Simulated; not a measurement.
# How long does HSE06 take for Si17C15?

The system is a supercell of composition Si17C15 with a charge of +1 per cell. A run at the HSE06 level (32 atoms, 1×1×1 shifted k mesh) needed 14 s, on 8 threads of an Intel Xeon 6975P-C (Granite Rapids), building on an earlier run. Every run below took under a minute.

Cell: 32 atoms, edges of 6.188, 6.188 and 10.129 Å, angles of 90°, 90° and 120°, 10.50 Å³ per atom. Single points with forces, run with an electronic-structure code. Settings: a 1×1×1 shifted k mesh; spin-polarised; total moment held. Hardware for each run: 8 threads of an Intel Xeon 6975P-C (Granite Rapids).
- LDA (plane waves to 420 eV with PAW (an earlier set)): 1.4 s; gap 0.25 eV, largest force 0.100 eV/Å, net moment 1.00 μB
- PBE (plane waves to 550 eV with PAW (an earlier set)): 1.9 s; gap 0.31 eV, largest force 0.015 eV/Å, net moment 1.00 μB
- r²SCAN (plane waves to 500 eV with PAW (an earlier set)): 3.4 s; gap 0.46 eV, largest force 0.172 eV/Å, net moment 1.00 μB
- HSE06 (plane waves to 420 eV with PAW (an earlier set); started from an earlier run; also populations, field gradients and analysis of states): 14 s; largest force 0.295 eV/Å

No ratio to PBE is drawn for r²SCAN or HSE06, since the runs differ in settings. At one k point in this cell, the results of HSE06 may be off.

The HSE06 run was launched with `dft run input.yaml --threads 8 --pin off --max-ram 18841MiB --backend cpu --events-out ev --progress --plain --runs-dir out`.

Times are wall-clock times, each measured once on a host shared with other jobs, which makes it rough. The times of the program are those of a development build of December 2026. With spin, its times can include a search for a lower state. Gaps lie between the cell's highest filled and lowest empty level on the k mesh. The 1×1×1 mesh is coarse, and a denser one would cost more. Results belong to these settings; their convergence is not shown here.
